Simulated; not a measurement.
# The cost of calculations on CH3FMg

CH3FMg has 6 atoms, and is taken here as neutral and with spin multiplicity 1. A run at the CCSD(T)/def2-TZVPP level (136 basis functions) took 14 s, on 2 threads of an Arm Neoverse V2. Every run below took under a minute.

Neighbour distances include: Mg–F 2.03 Å, Mg–C 2.07 Å, C–F 1.56 Å, Mg–H 1.70 Å. Single points, run with an electronic-structure code. Each one ran with 2 threads of an Arm Neoverse V2.

| Method | Basis | Energy (hartree) | Correlation energy (hartree) | HOMO–LUMO gap (eV) | Dipole (D) | Wall time | Notes |
| --- | --- | --- | --- | --- | --- | --- | --- |
| PBE0 | def2-TZVPD (139 functions) | −339.58914 | – | 6.72 | 1.52 | 1.6 s | also forces |
| CCSD(T) | def2-TZVPP (136 functions) | −339.34721 | −0.67537 | – | – | 14 s | 3 frozen orbitals |

No cost ratio is given, since the runs differ in settings.

Another geometry was used too. Neighbour distances include: Mg–F 2.00 Å, Mg–C 2.08 Å, C–F 1.50 Å, Mg–H 1.59 Å. Single point, run with an electronic-structure code. Settings: def2-SVP (61 functions); no search from other starts. r²SCAN-D4 took 0.77 s on 2 threads of an Arm Neoverse V2. Result: energy −339.50406 hartree.

The CCSD(T)/def2-TZVPP run was launched with `dft run input.yaml --threads 2 --pin off --max-ram 4350MiB --events-out events.jsonl --progress --plain --runs-dir runs`.

Times are wall-clock times, each measured once on a host shared with other jobs, which makes it rough. The program was a development build of December 2026, and later builds may differ in speed. Unless noted, its times include a search for a lower state from other starts. Results belong to these settings; their convergence is not shown here.
